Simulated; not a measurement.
Timings for SnGeH5Cl: PBE and PBE0

SnGeH5Cl has 8 atoms, and is taken here with a charge of −1 and with spin multiplicity 2. A run at the PBE0-D4/def2-SVPD level (137 basis functions) needed 15 s, on 4 threads of an Arm Neoverse V2. Every run below took under a minute.

Neighbour distances: Sn–Ge 2.60 Å, Ge–Cl 2.17 Å, Sn–H 1.70 to 1.71 Å, Ge–H 1.54 Å. Single points with forces, run with an electronic-structure code. Settings: unrestricted. Hardware for each run: 4 threads of an Arm Neoverse V2.

Method   Basis                         Energy (hartree)  Wall time  Notes
PBE      x2c-TZVPPall (220 functions)  −8739.18670       7.5 s      scalar-relativistic
PBE0-D4  def2-SVPD (137 functions)     −2753.70519       15 s       core potential

No cost ratio is given, since the runs differ in settings.

The PBE0-D4/def2-SVPD run was launched with:
    dft run in.yaml --threads 4 --pin off --events-out ev --progress --plain --max-ram 10444MiB

Times are wall-clock times, each measured once on a shared host, where other jobs can slow it. The times of the program are those of a development build of December 2026. Unless noted, its times include a search for a lower state from other starts. The results hold for the settings shown, and need not be converged.
